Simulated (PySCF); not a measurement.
# C3H3Cl2FSi: results and run times by method

C3H3Cl2FSi (SMILES FC1C=C1[SiH](Cl)Cl) has 10 atoms, and is taken here as neutral and with spin multiplicity 1. An NMR calculation at the B3LYP/pcSseg-1 level (155 basis functions) finished in 13 s in PySCF, on 1 thread of an Arm Neoverse V2. Every run below took under a minute.

Neighbour distances include: Si–Cl 2.05 to 2.06 Å, Si–C 1.84 Å, C–F 1.37 Å, C–C 1.32 to 1.48 Å. NMR calculations, run with PySCF 2.14.0 (with in-house routines). Settings: pcSseg-1 (155 functions); density fitting. Each run used 1 thread of an Arm Neoverse V2.
- LDA: 14 s; mean C shielding 55.9 ppm, mean H shielding 23.99 ppm, HOMO–LUMO gap 4.43 eV
- KT2: 18 s; mean C shielding 70.3 ppm, mean H shielding 24.52 ppm, HOMO–LUMO gap 4.61 eV
- B3LYP: 13 s; mean C shielding 60.1 ppm, mean H shielding 24.83 ppm, HOMO–LUMO gap 6.50 eV
- PBE0: 13 s; mean C shielding 65.5 ppm, mean H shielding 24.65 ppm, HOMO–LUMO gap 6.92 eV
- ωB97X-D: 18 s; mean C shielding 65.1 ppm, mean H shielding 24.81 ppm, HOMO–LUMO gap 10.61 eV

On like hardware and at like settings, PBE0 took about as long as LDA.

Times are wall-clock times, each measured once on a shared host, where other jobs can slow it. Results belong to these settings; their convergence is not shown here.
